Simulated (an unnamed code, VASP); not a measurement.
# What r²SCAN cost for ZnGe3O4

The system is a crystal of composition ZnGe3O4. A relaxation of cell and atoms at the r²SCAN+rVV10 level (8 atoms, 6×6×6 k mesh) took 43 min in VASP, with 1 MPI rank on an AMD EPYC (Zen 5).

Starting cell: 8 atoms, space group I-43m, edges of 4.952 Å, angles of 109.5°, 11.69 Å³ per atom. Relaxation of cell and atoms, run with VASP 6.6.1. Settings: plane waves to 660 eV with PAW (Ge_d, O, Zn); a 6×6×6 k mesh; no spin polarisation. r²SCAN+rVV10 took 43 min with 1 MPI rank on an AMD EPYC (Zen 5). Result: relaxed volume 11.78 Å³/atom, no gap.

The time of r²SCAN+rVV10 includes a first relaxation with PBE, which took 10 min.

Starting cell: 8 atoms, space group P1, edges of 4.981, 5.003 and 4.940 Å, angles of 109.3°, 108.7° and 110.5°, 11.84 Å³ per atom. Relaxation of cell and atoms, computed with the unnamed code. Settings: plane waves to 420 eV with PAW; a 4×4×4 k mesh; no spin polarisation; PBEsol. Result: relaxed volume 15.13 Å³/atom, gap 1.27 eV.

Each step of the r²SCAN+rVV10 run was launched with `mpirun -np 1 vasp_std > vasp.out`.

Each time is the wall time of a single run on a host shared with other jobs, which makes it rough. Gaps are read on the k mesh, which can miss the band edges. The results hold for the settings shown, and need not be converged.
